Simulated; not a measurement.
# Timings for LaSc3F2: PBE and r²SCAN

The system is a crystal of composition LaSc3F2. A run at the r²SCAN level (6 atoms, 8×8×4 k mesh) needed 3.7 min, on 1 thread of an Intel Xeon at 2.7 GHz.

Cell: 6 atoms, space group P4mm, edges of 3.859, 3.859 and 8.666 Å, angles of 90°, 21.51 Å³ per atom. Single points with forces, stress and populations, run with an electronic-structure code. Settings: an 8×8×4 k mesh; spin-polarised. Each run used 1 thread of an Intel Xeon at 2.7 GHz.

| Method | Basis | Gap (eV) | Pressure (GPa) | Largest force (eV/Å) | Net moment (μB) | Wall time | Notes |
| --- | --- | --- | --- | --- | --- | --- | --- |
| PBE | PAW, 420 eV | none | 0.0 | 0.008 | 0.50 | 2.7 min | started from an earlier run; also bands on a path, DOS, Bader charges and fields on a grid |
| r²SCAN | PAW, 500 eV | none | −0.9 | 0.232 | 0.87 | 3.7 min |  |

No cost ratio is given, since the runs differ in settings.

The r²SCAN run was launched with `dft run input.yaml --threads 1 --pin off --max-ram 2560MiB --backend cpu --events-out ev --progress --plain --runs-dir out`.

Each time is the wall time of a single run on a host shared with other jobs, which makes it rough. The times of the program are those of a development build of December 2026. With spin, its times can include a search for a lower state. Some runs may not have reached the lowest state. The results hold for the settings shown, and need not be converged.
